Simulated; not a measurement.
# What PBEsol and HSE06 cost for InGa15N16

The system is a periodic cell of composition InGa15N16. A run at the HSE06 level (96 atoms, 1×1×1 k mesh) took 42 s, on one NVIDIA GB300 GPU and 8 threads of an Arm Neoverse V2. Every run below took under a minute.

Cell: 96 atoms, space group Pm, edges of 9.615, 11.099 and 10.436 Å, angles of 90°, 11.60 Å³ per atom. Single point with forces, populations and analysis of states, run with an electronic-structure code. Settings: plane waves to 420 eV with PAW; a 1×1×1 k mesh; no spin polarisation. HSE06 took 42 s on one NVIDIA GB300 GPU and 8 threads of an Arm Neoverse V2. Result: gap 2.98 eV, largest force 0.136 eV/Å.

Starting cell: 96 atoms, space group P1, edges of 9.612, 11.099 and 10.435 Å, angles of 90°, 11.60 Å³ per atom. Relaxation of the atoms and part of the cell, computed with an electronic-structure code. Further output: populations. Settings: plane waves to 420 eV with PAW; a 1×1×1 shifted k mesh; no spin polarisation; symmetry off. PBEsol took 9.6 s on one NVIDIA GB300 GPU and 8 threads of an Arm Neoverse V2. Result: relaxed volume 11.60 Å³/atom, gap 2.79 eV.

The HSE06 run was launched with `dft run in.yaml --threads 8 --pin off --max-ram 118750MiB --runs-dir r --events-out ev --progress --plain --backend cuda --devices 0,`.

Times are wall-clock times, each measured once on a shared host, where other jobs can slow it. Other jobs may have used the GPU too. The program was a development build of December 2026, and later builds may differ in speed. Gaps are read on the k mesh, which can miss the band edges. The results hold for the settings shown, and need not be converged.
